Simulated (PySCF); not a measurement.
# C4H13BSi2 at 2 levels of theory: results, times and hardware

C4H13BSi2 (SMILES BC1CC[SiH2][SiH2]C1) has 20 atoms, and is taken here as neutral and with spin multiplicity 1. A run at the PBE0/def2-SVP level (171 basis functions) needed 11 s in PySCF, on 1 thread of an Arm Neoverse V2. Every run below took under a minute.

Neighbour distances include: Si–Si 2.31 Å, Si–C 1.91 Å, C–C 1.53 to 1.56 Å, B–C 1.56 Å. NMR calculation, run with PySCF 2.14.0 (with in-house routines). Settings: pcSseg-1 (198 functions); density fitting; continuum solvent, acetonitrile. WP04 took 28 s on 1 thread of an Arm Neoverse V2. Result: mean C shielding 158.9 ppm, mean H shielding 29.63 ppm, HOMO–LUMO gap 6.17 eV.

The geometry is the same as above. Single point, computed with PySCF 2.14.0 (with in-house routines). Settings: def2-SVP (171 functions); density fitting; continuum solvent, acetonitrile. PBE0 took 11 s on 1 thread of an Arm Neoverse V2. Result: energy −763.26398 hartree, HOMO–LUMO gap 6.76 eV, dipole 0.91 D.

Times are wall-clock times, each measured once on a host shared with other jobs, which makes it rough. Results belong to these settings; their convergence is not shown here.
